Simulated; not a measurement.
# Timings for CH4Cu2: PBE, B3LYP and more

CH4Cu2 has 7 atoms, and is taken here with a charge of +1 and with spin multiplicity 2. A geometry optimisation at the B3LYP-D4/def2-TZVPP level (215 basis functions) needed 40 s, on 4 threads of an AMD EPYC 9R45 (Zen 5). Every run below took under five minutes.

Neighbour distances at the start: Cu–Cu 2.35 Å, Cu–C 2.18 Å, Cu–H 1.91 Å, C–H 1.10 to 1.13 Å. Geometry optimisations, run with an electronic-structure code. Settings: unrestricted.

| Method | Basis | Energy (hartree) | Wall time | Hardware |
| --- | --- | --- | --- | --- |
| PBE-D4 | def2-SVP (96 functions) | −3320.21833 | 29 s | 4 threads, Intel Xeon Platinum 8488C (Sapphire Rapids) |
| r²SCAN-D4 | def2-TZVPP (215 functions) | −3321.25680 | 52 s | 4 threads, AMD EPYC 9R45 (Zen 5) |
| HF | def2-SVP (96 functions) | −3317.37629 | 1.8 min | 4 threads, Intel Xeon Platinum 8488C (Sapphire Rapids) |
| B3LYP-D4 | def2-TZVPP (215 functions) | −3321.42567 | 40 s | 4 threads, AMD EPYC 9R45 (Zen 5) |
| PBE0-D4 | def2-TZVPP (215 functions) | −3320.77584 | 2.8 min | 4 threads, Intel Xeon at 2.7 GHz |

No ratio to PBE-D4/def2-SVP is drawn for r²SCAN-D4/def2-TZVPP, B3LYP-D4/def2-TZVPP or PBE0-D4/def2-TZVPP, since the runs differ in hardware and settings.

The B3LYP-D4/def2-TZVPP run was launched with `dft run input.yaml --threads 4 --pin off --max-ram 10240MiB --backend cpu --events-out ev --progress --plain --runs-dir out`.

Each time is the wall time of a single run on a shared host, where other jobs can slow it. The times of the program are those of a development build of December 2026. Unless noted, its times include a search for a lower state from other starts. Results belong to these settings; their convergence is not shown here.
